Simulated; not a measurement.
# Timings for C4H7NOSi: r²SCAN, CCSD(T) and more

C4H7NOSi (SMILES Nc1cocc1[SiH3]) has 14 atoms, and is taken here as neutral and with spin multiplicity 1. A run at the CCSD(T)/def2-SVP level (137 basis functions) finished in 81 s, on 2 threads of an AMD EPYC (Zen 3).

Neighbour distances include: Si–C 1.86 Å, C–O 1.34 to 1.37 Å, C–N 1.39 Å, C–C 1.37 to 1.45 Å. Single points, run with an electronic-structure code. Each run used 2 threads of an AMD EPYC (Zen 3).

| Method | Basis | Energy (hartree) | Correlation energy (hartree) | Wall time | Notes |
| --- | --- | --- | --- | --- | --- |
| MP2 | def2-TZVPP (326 functions) | −575.07696 | −1.20129 | 41 s | 11 frozen orbitals |
| CCSD(T) | def2-SVP (137 functions) | −574.51115 | −1.06247 | 81 s | 11 frozen orbitals |

No cost ratio is given, since the runs differ in settings.

Another geometry was used too. Neighbour distances include: Si–C 1.87 Å, C–O 1.34 to 1.36 Å, C–N 1.39 Å, C–C 1.37 to 1.43 Å. Single point, run with an electronic-structure code. Settings: def2-SVP (137 functions); no search from other starts. r²SCAN-D4 took 6.6 s on 2 threads of an AMD EPYC (Zen 3). Result: energy −575.58722 hartree, HOMO–LUMO gap 4.41 eV.

The CCSD(T)/def2-SVP run was launched with `dft run input.yaml --threads 2 --pin off --max-ram 5220MiB --events-out events.jsonl --progress --plain --runs-dir runs`.

Each time is the wall time of a single run on a shared host, where other jobs can slow it. The times of the program are those of a development build of December 2026. Unless noted, its times include a search for a lower state from other starts. Results belong to these settings; their convergence is not shown here.
